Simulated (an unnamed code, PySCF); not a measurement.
# How long does PBE0 take for C4H10B?

C4H10B (SMILES BC[C+](C)C) has 15 atoms, and is taken here with a charge of +1 and with spin multiplicity 1. A TDDFT calculation at the PBE0/def2-SVPD level (180 basis functions) took 16 s in PySCF, on 1 thread of an Arm Neoverse V2.

Neighbour distances: C–C 1.43 to 1.46 Å, B–C 1.61 Å, C–H 1.09 to 1.10 Å, B–H 1.16 Å. TDDFT calculations with polarisability, run with PySCF 2.14.0 (with in-house routines). Settings: density fitting.

| Method | Basis | Lowest singlet excitation (eV) | HOMO–LUMO gap (eV) | Wall time | Hardware | Notes |
| --- | --- | --- | --- | --- | --- | --- |
| LDA | cc-pVDZ (120 functions) | 4.17 | 4.01 | 7.2 s | 1 thread, Arm Neoverse V2 | 1 singlet |
| LC-ωPBE | def2-SVPD (180 functions) | 5.91 | 11.73 | 15 s | 1 thread, AMD EPYC 9R45 (Zen 5) | 3 singlets and 5 triplets; also fields on a grid |
| PBE0 | def2-SVPD (180 functions) | 5.19 | 6.56 | 16 s | 1 thread, Arm Neoverse V2 | 6 singlets and 2 triplets |

No ratio to LDA/cc-pVDZ is drawn for LC-ωPBE/def2-SVPD or PBE0/def2-SVPD, since the runs differ in hardware or settings.

Another geometry was used too. Neighbour distances: C–C 1.45 to 1.46 Å, B–C 1.59 Å, C–H 1.09 to 1.10 Å, B–H 1.16 Å. Single point, run with the unnamed code. Settings: def2-SVP (120 functions); no search from other starts. r²SCAN-D4 result: energy −182.70206 hartree.

The r²SCAN-D4/def2-SVP run was launched with `dft run input.yaml --threads 2 --pin off --max-ram 4350MiB --events-out events.jsonl --progress --plain --runs-dir runs`.

Times are wall-clock times, each measured once on a shared host, where other jobs can slow it. Results belong to these settings; their convergence is not shown here.
